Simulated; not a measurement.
How long does CCSD(T) take for C4H7NSi?

C4H7NSi (SMILES CC1[SiH2]C1C#N) has 13 atoms, and is taken here as neutral and with spin multiplicity 1. A run at the CCSD(T)/def2-TZVPP level (295 basis functions) finished in 3.0 min, on 4 threads of an Intel Xeon 6975P-C (Granite Rapids).

Neighbour distances include: Si–C 1.85 to 1.87 Å, C–N 1.15 Å, C–C 1.42 to 1.56 Å, Si–H 1.47 to 1.48 Å. Single points, computed with an electronic-structure code. Each run used 4 threads of an Intel Xeon 6975P-C (Granite Rapids).

Method     Basis                       Energy (hartree)  Correlation energy (hartree)  HOMO–LUMO gap (eV)  Dipole (D)  Wall time  Notes
LDA        def2-TZVPP (295 functions)  −497.84781        –                             4.90                –           1.2 s
BLYP-D4    def2-TZVPP (295 functions)  −500.84857        –                             4.92                –           1.6 s
B97M-V     def2-TZVPP (295 functions)  −500.84207        –                             5.36                –           5.5 s
r²SCAN-D4  def2-TZVPP (295 functions)  −500.76671        –                             5.42                4.90        3.3 s      also forces
HSE06-D4   def2-TZVPP (295 functions)  −500.52807        –                             6.12                –           2.6 s
PBE0-D4    def2-TZVPP (295 functions)  −500.54739        –                             6.89                –           2.6 s
ωB97X-V    def2-TZVPP (295 functions)  −500.80956        –                             11.11               –           5.5 s
B2PLYP     def2-TZVPP (295 functions)  −500.61310        –                             –                   –           5.5 s      10 frozen orbitals
MP2        def2-QZVPP (565 functions)  −500.01265        −1.02757                      –                   –           23 s       10 frozen orbitals
RPA@PBE    def2-TZVPP (295 functions)  −500.48745        −1.58298                      –                   –           4.8 s      10 frozen orbitals
CCSD(T)    def2-TZVPP (295 functions)  −500.01987        −1.05264                      –                   –           3.0 min    10 frozen orbitals

With matching settings and hardware, B2PLYP/def2-TZVPP took about 4.4 times as long as LDA/def2-TZVPP, RPA@PBE/def2-TZVPP about 3.8 times and CCSD(T)/def2-TZVPP about 140 times. No ratio to LDA/def2-TZVPP is drawn for r²SCAN-D4/def2-TZVPP or MP2/def2-QZVPP, since the runs differ in settings.

Neighbour distances at the start include: Si–C 1.88 to 1.91 Å, C–N 1.18 Å, C–C 1.44 to 1.56 Å, Si–H 1.49 Å. Geometry optimisations, run with an electronic-structure code.

Method     Basis                      Energy (hartree)  Dipole (D)  Wall time  Hardware
r²SCAN-D4  def2-SVP (123 functions)   −500.42638        4.75        21 s       1 thread, AMD EPYC 9R45 (Zen 5)
PBE0-D4    def2-TZVP (234 functions)  −500.54536        4.88        25 s       4 threads, Intel Xeon 6975P-C (Granite Rapids)

No ratio is drawn from the two times, since the runs differ in hardware and settings.

The r²SCAN-D4/def2-SVP run was launched with:
    dft run input.yaml --threads 1 --pin off --max-ram 2560MiB --backend cpu --events-out ev --progress --plain --runs-dir out

Each time is the wall time of a single run on a host shared with other jobs, which makes it rough. The times of the program are those of a development build of December 2026. Unless noted, its times include a search for a lower state from other starts. Results belong to these settings; their convergence is not shown here.
